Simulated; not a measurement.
# The cost of calculations on K2P2H2O7

The system is a periodic cell of composition K2P2H2O7. A run at the r²SCAN level (26 atoms, 4×4×4 k mesh) needed 3.1 min, on 4 threads of an Arm Neoverse N1. Every run below took under five minutes.

Cell: 26 atoms, space group P-1, edges of 7.257, 7.782 and 9.050 Å, angles of 111.6°, 105.9° and 100.3°, 16.70 Å³ per atom. Single point with forces, stress and populations, computed with an electronic-structure code. Settings: plane waves to 420 eV with PAW; a 4×4×4 k mesh; no spin polarisation. PBEsol took 82 s on 4 threads of an Arm Neoverse N1. Result: gap 3.06 eV, pressure −1.5 GPa, largest force 0.500 eV/Å.

Another cell: 26 atoms, space group P-1, edges of 7.384, 7.918 and 9.209 Å, angles of 111.6°, 105.9° and 100.3°, 17.60 Å³ per atom. Single point with forces, stress, populations and fields on a grid, run with an electronic-structure code. Settings: plane waves to 500 eV with PAW; a 4×4×4 k mesh; no spin polarisation. r²SCAN took 3.1 min on 4 threads of an Arm Neoverse N1. Result: gap 3.48 eV, pressure −6.0 GPa, largest force 1.745 eV/Å.

The forces show that the atoms are well away from equilibrium.

The r²SCAN run was launched with `dft run input.yaml --threads 4 --pin off --max-ram 7168MiB --backend cpu --events-out ev --progress --plain --runs-dir out`.

Times are wall-clock times, each measured once on a host shared with other jobs, which makes it rough. The times of the program are those of a development build of December 2026. Gaps are read on the k mesh, which can miss the band edges. Results belong to these settings; their convergence is not shown here.
